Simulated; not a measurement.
# Li6N2: results and run times by method

Li6N2 has 8 atoms, and is taken here with a charge of +1 and with spin multiplicity 2. A run at the PBE0-D4/def2-TZVP level (146 basis functions) needed 6.0 s, on 4 threads of an Arm Neoverse V2, building on an earlier run. Every run below took under a minute.

Neighbour distances: N–N 1.42 Å, Li–N 1.70 to 1.90 Å, Li–Li 2.61 to 3.15 Å. Single points, run with an electronic-structure code. Settings: def2-TZVP (146 functions); unrestricted; no search from other starts; started from an earlier run. Hardware for each run: 4 threads of an Arm Neoverse V2.

| Method | Energy (hartree) | Wall time |
| --- | --- | --- |
| PBE-D4 | −154.30013 | 3.5 s |
| r²SCAN-D4 | −154.46603 | 12 s |
| PBE0-D4 | −154.31056 | 6.0 s |

No ratio to PBE-D4 is drawn for r²SCAN-D4 or PBE0-D4, because of a start from an earlier run.

The PBE0-D4 run was launched with `dft run in.yaml --threads 4 --pin off --events-out ev --progress --plain --max-ram 3916MiB`.

Each time is the wall time of a single run on a shared host, where other jobs can slow it. The program was a development build of December 2026, and later builds may differ in speed. Results belong to these settings; their convergence is not shown here.
